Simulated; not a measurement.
C4H7NSe: results and run times by method

C4H7NSe (SMILES CC(C)([SeH])C#N) has 13 atoms, and is taken here as neutral and with spin multiplicity 1. A run at the CCSD(T)/def2-SVP level (137 basis functions) finished in 28 s, on 4 threads of an Arm Neoverse V1. Every run below took under a minute.

Neighbour distances include: C–Se 2.01 Å, C–N 1.16 Å, C–C 1.46 to 1.54 Å, Se–H 1.48 Å. Single points, computed with an electronic-structure code. Each run used 4 threads of an Arm Neoverse V1.

Method   Basis                       Energy (hartree)  Correlation energy (hartree)  Wall time  Notes
MP2      def2-TZVPP (301 functions)  −2611.04375       −1.13954                      8.4 s      14 frozen orbitals
CCSD(T)  def2-SVP (137 functions)    −2610.40052       −1.02897                      28 s       14 frozen orbitals

No cost ratio is given, since the runs differ in settings.

Another geometry was used too. Neighbour distances include: C–Se 2.04 Å, C–N 1.14 Å, C–C 1.44 to 1.52 Å, Se–H 1.45 Å. Single point, computed with an electronic-structure code. Settings: def2-SVP (137 functions); no search from other starts. r²SCAN-D4 took 2.0 s on 4 threads of an Arm Neoverse V1. Result: energy −2612.34031 hartree.

The CCSD(T)/def2-SVP run was launched with:
    dft run input.yaml --threads 4 --pin off --max-ram 7830MiB --events-out events.jsonl --progress --plain --runs-dir runs

Each time is the wall time of a single run on a host shared with other jobs, which makes it rough. The times of the program are those of a development build of December 2026. Unless noted, its times include a search for a lower state from other starts. Results belong to these settings; their convergence is not shown here.
